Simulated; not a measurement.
# Timings for CH2SSi2: r²SCAN and PBE0

CH2SSi2 (SMILES C1=[Si]2S[SiH]12) has 6 atoms, and is taken here as neutral and with spin multiplicity 3, which need not be its ground state. A run at the PBE0/def2-TZVPD level (187 basis functions) took 14 s, on 2 threads of an Arm Neoverse V1. Every run below took under a minute.

Neighbour distances include: Si–S 2.07 to 2.33 Å, Si–Si 2.56 Å, Si–C 1.73 to 1.83 Å, Si–H 1.49 Å. Single point, computed with an electronic-structure code. Settings: def2-TZVPD (187 functions); unrestricted. PBE0 took 14 s on 2 threads of an Arm Neoverse V1. Result: energy −1016.00294 hartree.

Another geometry was used too. Neighbour distances include: Si–S 2.07 to 2.36 Å, Si–Si 2.55 Å, Si–C 1.74 to 1.83 Å, Si–H 1.50 Å. Single point, computed with an electronic-structure code. Settings: def2-SVP (78 functions); unrestricted; no search from other starts. r²SCAN-D4 took 3.0 s on 2 threads of an Arm Neoverse V1. Result: energy −1015.94885 hartree.

The PBE0/def2-TZVPD run was launched with `dft run input.yaml --threads 2 --pin off --max-ram 4350MiB --events-out events.jsonl --progress --plain --runs-dir runs`.

Times are wall-clock times, each measured once on a host shared with other jobs, which makes it rough. The times of the program are those of a development build of December 2026. Unless noted, its times include a search for a lower state from other starts. Results belong to these settings; their convergence is not shown here.
